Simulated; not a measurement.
# CH3GaSi at 2 levels of theory: results, times and hardware

CH3GaSi (SMILES [CH-]1[SiH2][Ga]1) has 6 atoms, and is taken here with a charge of −1 and with spin multiplicity 2. A run at the r²SCAN-D4/def2-SVPD level (106 basis functions) needed 2.8 s, on 2 threads of an Intel Xeon Platinum 8375C (Ice Lake).

Neighbour distances include: Ga–Si 2.55 Å, Ga–C 1.95 Å, Si–C 1.86 Å, Si–H 1.51 to 1.52 Å. Single points, run with an electronic-structure code. Settings: unrestricted. Hardware for each run: 2 threads of an Intel Xeon Platinum 8375C (Ice Lake).

| Method | Basis | Energy (hartree) | Wall time | Notes |
| --- | --- | --- | --- | --- |
| r²SCAN-D4 | def2-SVPD (106 functions) | −2253.77956 | 2.8 s | no search from other starts |
| HF | STO-3G (35 functions) | −2225.54674 | 2.7 s |  |

No cost ratio is given, since the runs differ in settings. The highest filled level lies above zero in at least one run, where the extra charge is then held only by the finite basis. ⟨S²⟩ of the unrestricted determinant reaches 1.78, against 0.75 for a pure spin state.

The r²SCAN-D4/def2-SVPD run was launched with `dft run input.yaml --threads 2 --pin off --max-ram 4350MiB --events-out events.jsonl --progress --plain --runs-dir runs`.

Times are wall-clock times, each measured once on a host shared with other jobs, which makes it rough. The program was a development build of December 2026, and later builds may differ in speed. Unless noted, its times include a search for a lower state from other starts. The results hold for the settings shown, and need not be converged.
